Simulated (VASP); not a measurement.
# AcCl3 at 5 levels of theory: results, times and hardware

The system is a crystal of composition AcCl3. A run at the B3LYP level (4 atoms, 4×4×4 k mesh) took 63 min in VASP, with 1 MPI rank on an AMD EPYC (Zen 5).

Cell: 4 atoms, space group Pm-3m, edges of 5.776 Å, angles of 90°, 48.17 Å³ per atom. Single points, computed with VASP 6.6.1. Settings: a 4×4×4 k mesh; no spin polarisation.
- PBE (plane waves to 500 eV with PAW (Ac, Cl); also fields on a grid): 39 s with 1 MPI rank on an AMD EPYC (Zen 5); gap 5.07 eV, pressure −0.1 GPa
- r²SCAN (plane waves to 800 eV with PAW (Ac, Cl)): 5.7 min with 1 MPI rank on an AMD EPYC (Zen 5); gap 5.66 eV, pressure −0.1 GPa
- HF+U (plane waves to 400 eV with PAW (Ac, Cl); U = 8 eV on Ac): 16 min with 4 MPI ranks on an AMD EPYC 7R13 (Zen 3); gap 13.19 eV, pressure 2.8 GPa
- B3LYP (plane waves to 400 eV with PAW (Ac, Cl); also fields on a grid): 63 min with 1 MPI rank on an AMD EPYC (Zen 5); gap 6.72 eV, pressure 0.7 GPa
- HSE06 (plane waves to 400 eV with PAW (Ac, Cl)): 40 min with 1 MPI rank on an Intel Xeon; gap 6.39 eV, pressure −0.3 GPa

No ratio to PBE is drawn for r²SCAN, B3LYP or HSE06, since the runs differ in hardware or settings. The times of r²SCAN, HF+U, B3LYP and HSE06 include a first step with PBE, which took 76 s, 11 s, 30 s and 32 s.

Each step of the B3LYP run was launched with `mpirun -np 1 vasp_std > vasp.out`.

Each time is the wall time of a single run on a host shared with other jobs, which makes it rough. Gaps are read on the k mesh, which can miss the band edges. The results hold for the settings shown, and need not be converged.
